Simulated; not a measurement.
# What PBEsol and HSE06 cost for Cs8Sn8Br23

The system is a supercell of composition Cs8Sn8Br23 with a charge of +1 per cell. A run at the HSE06 level (39 atoms, 1×1×1 shifted k mesh) took 22 s, on one NVIDIA GB300 GPU and 8 threads of an Arm Neoverse V2. Every run below took under a minute.

Cell: 39 atoms, edges of 11.500 Å, angles of 90°, 39.00 Å³ per atom. Single point with forces, populations and analysis of states, run with an electronic-structure code. Settings: plane waves to 420 eV with PAW; a 1×1×1 shifted k mesh; no spin polarisation; symmetry off. HSE06 took 22 s on one NVIDIA GB300 GPU and 8 threads of an Arm Neoverse V2. Result: gap 2.45 eV, largest force 0.089 eV/Å.

Starting cell: 39 atoms, edges of 11.500 Å, angles of 90°, 39.00 Å³ per atom. Its atoms' positions may differ from those above. Relaxation of the atoms, run with an electronic-structure code. Further output: populations. Settings: plane waves to 420 eV with PAW; a 1×1×1 shifted k mesh; no spin polarisation; symmetry off. PBEsol took 4.9 s on one NVIDIA GB300 GPU and 8 threads of an Arm Neoverse V2. Result: gap 1.58 eV.

The HSE06 run was launched with `dft run in.yaml --threads 8 --pin off --max-ram 118750MiB --runs-dir r --events-out ev --progress --plain --backend cuda --devices 0,`.

Each time is the wall time of a single run on a host shared with other jobs, which makes it rough. Other jobs may have used the GPU too. The program was a development build of December 2026, and later builds may differ in speed. Gaps lie between the cell's highest filled and lowest empty level on the k mesh. The results hold for the settings shown, and need not be converged.
